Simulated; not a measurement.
# Timings for HfNH3OClF: LDA, ωB97 and more

HfNH3OClF (SMILES [NH2][Hf]([OH])([F])[Cl]) has 8 atoms, and is taken here as neutral and with spin multiplicity 3, which need not be its ground state. A run at the ωB97/def2-TZVPD level (233 basis functions) finished in 56 s, on 4 threads of an Arm Neoverse V2. Every run below took under a minute.

Neighbour distances include: Hf–Cl 2.37 Å, Hf–F 1.91 Å, Hf–O 1.91 Å, Hf–N 2.02 Å. Single points with forces, computed with an electronic-structure code. Settings: unrestricted; core potential. Each one ran with 4 threads of an Arm Neoverse V2.
- LDA (def2-TZVP, 188 functions): 16 s; energy −736.81428 hartree, dipole 2.96 D
- RPBE (def2-TZVPD, 233 functions; density fitting): 22 s; energy −740.04185 hartree, dipole 2.28 D
- ωB97 (def2-TZVPD, 233 functions; scalar-relativistic): 56 s; energy −741.41393 hartree, dipole 6.83 D

No ratio to LDA/def2-TZVP is drawn for ωB97/def2-TZVPD, since the runs differ in settings.

The ωB97/def2-TZVPD run was launched with `dft run in.yaml --threads 4 --pin off --events-out ev --progress --plain --max-ram 10444MiB`.

Each time is the wall time of a single run on a host shared with other jobs, which makes it rough. The program was a development build of December 2026, and later builds may differ in speed. Unless noted, its times include a search for a lower state from other starts. The results hold for the settings shown, and need not be converged.
